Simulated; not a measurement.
# The cost of calculations on CH2BOSi

CH2BOSi has 6 atoms, and is taken here as neutral and with spin multiplicity 2. A run at the CCSD(T)/def2-TZVPP level (163 basis functions) finished in 98 s, on 2 threads of an Arm Neoverse V2. Every run below took under five minutes.

Neighbour distances include: Si–C 1.81 Å, B–Si 2.07 Å, C–O 1.42 Å, B–O 1.37 Å. Single points, run with an electronic-structure code. Settings: def2-TZVPP (163 functions); unrestricted. Hardware for each run: 2 threads of an Arm Neoverse V2.

| Method | Energy (hartree) | Correlation energy (hartree) | Wall time | Notes |
| --- | --- | --- | --- | --- |
| PBE-D4 | −428.54322 | – | 3.2 s |  |
| r²SCAN-D4 | −428.74785 | – | 8.0 s |  |
| B3LYP-D4 | −428.87688 | – | 4.8 s |  |
| PBE0-D4 | −428.56782 | – | 4.5 s |  |
| ωB97M-V | −428.78066 | – | 15 s |  |
| CCSD(T) | −428.11218 | −0.63727 | 98 s | 8 frozen orbitals |

No ratio to PBE-D4 is drawn for the higher levels, because of different settings or searches for a lower state.

The CCSD(T) run was launched with `dft run in.yaml --threads 2 --pin off --events-out ev --progress --plain --max-ram 4352MiB`.

Times are wall-clock times, each measured once on a host shared with other jobs, which makes it rough. The times of the program are those of a development build of December 2026. Unless noted, its times include a search for a lower state from other starts. The results hold for the settings shown, and need not be converged.
